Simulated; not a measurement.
# Timings for C2HNaO: PBE, CCSD(T) and more

C2HNaO has 5 atoms, and is taken here as neutral and with spin multiplicity 1. A run at the CCSD(T)/def2-TZVPP level (139 basis functions) took 7.0 s, on 2 threads of an AMD EPYC 9R45 (Zen 5). Every run below took under ten seconds.

Neighbour distances: Na–C 2.25 to 2.85 Å, C–O 1.18 Å, C–C 1.28 Å, C–H 1.08 Å. Single points, computed with an electronic-structure code. Settings: def2-TZVPP (139 functions). Each one ran with 2 threads of an AMD EPYC 9R45 (Zen 5).

| Method | Energy (hartree) | Correlation energy (hartree) | HOMO–LUMO gap (eV) | Wall time | Notes |
| --- | --- | --- | --- | --- | --- |
| PBE-D4 | −314.07847 | – | – | 0.55 s |  |
| r²SCAN-D4 | −314.25352 | – | – | 1.1 s |  |
| B3LYP-D4 | −314.38278 | – | – | 0.80 s |  |
| PBE0-D4 | −314.08709 | – | 3.38 | 0.75 s |  |
| ωB97M-V | −314.29856 | – | – | 2.2 s |  |
| CCSD(T) | −313.80881 | −0.75077 | – | 7.0 s | 4 frozen orbitals |

At the same numerical settings on the same kind of machine, ωB97M-V took about 2.1 times as long as r²SCAN-D4, and CCSD(T) about 6.7 times. No ratio to r²SCAN-D4 is drawn for B3LYP-D4 or PBE0-D4, because of a very short run.

The CCSD(T) run was launched with `dft run in.yaml --threads 2 --pin off --events-out ev --progress --plain --max-ram 4352MiB`.

Each time is the wall time of a single run on a shared host, where other jobs can slow it. The program was a development build of December 2026, and later builds may differ in speed. Unless noted, its times include a search for a lower state from other starts. Results belong to these settings; their convergence is not shown here.
